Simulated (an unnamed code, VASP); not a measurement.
# What r²SCAN cost for Ru8In6Al8P6

The system is an interface cell of composition Ru8In6Al8P6. A relaxation of the atoms at the r²SCAN+rVV10 level (28 atoms, 10×8×1 k mesh) took 13 min in the unnamed code, on 6 threads of an Arm Neoverse V2.

Starting cell: 28 atoms, edges of 4.162, 5.886 and 31.384 Å, angles of 90°. Relaxation of the atoms, run with the unnamed code. Further output: fields on a grid. Settings: plane waves to 500 eV with PAW (an earlier set); a 10×8×1 k mesh; no spin polarisation. r²SCAN+rVV10 took 13 min on 6 threads of an Arm Neoverse V2. Result: no gap.

Another structure of this composition: 28 atoms, edges of 4.214, 5.960 and 31.573 Å, angles of 90°. Single point with forces, stress and fields on a grid, computed with VASP 6.6.1. Settings: plane waves to 400 eV with PAW (Al, In_d, P, Ru_pv); a 5×4×1 k mesh; no spin polarisation; PBE. Result: no gap, largest force 0.052 eV/Å.

The r²SCAN+rVV10 run was launched with `dft run input.yaml --threads 6 --pin off --max-ram 17408MiB --backend cpu --events-out ev --progress --plain --runs-dir out`.

Each time is the wall time of a single run on a host shared with other jobs, which makes it rough. The unnamed code was a development build of December 2026, and later builds may differ in speed. Results belong to these settings; their convergence is not shown here.
